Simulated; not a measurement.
TeSe4 at 8 levels of theory: results, times and hardware

TeSe4 has 5 atoms, and is taken here with a charge of −1 and with spin multiplicity 2. A run at the RPA@PBE/def2-TZVPD level (287 basis functions) took 23 s, on 4 threads of an Arm Neoverse V2, building on an earlier run.

Neighbour distances: Te–Se 2.43 to 2.78 Å, Se–Se 2.24 Å. Single points, run with an electronic-structure code. Settings: def2-TZVPD (287 functions); unrestricted; no search from other starts; core potential; started from an earlier run. Hardware for each run: 4 threads of an Arm Neoverse V2.

Method     Energy (hartree)  Correlation energy (hartree)  Wall time  Notes
PBE-D4     −9873.00484       –                             11 s       also forces
r²SCAN-D4  −9874.48897       –                             24 s
HF         −9866.51099       –                             25 s
LC-ωPBE    −9873.08773       –                             35 s
PBE0-D4    −9873.30391       –                             25 s
B2PLYP     −9872.72706       –                             34 s       40 frozen orbitals
MP2        −9868.04705       −1.53606                      32 s       40 frozen orbitals
RPA@PBE    −9868.58486       −2.18715                      23 s       40 frozen orbitals

No ratio to PBE-D4 is drawn for the higher levels, since the runs differ in settings.

The RPA@PBE run was launched with:
    dft run in.yaml --threads 4 --pin off --events-out ev --progress --plain --max-ram 4787MiB

Each time is the wall time of a single run on a host shared with other jobs, which makes it rough. The program was a development build of December 2026, and later builds may differ in speed. The results hold for the settings shown, and need not be converged.
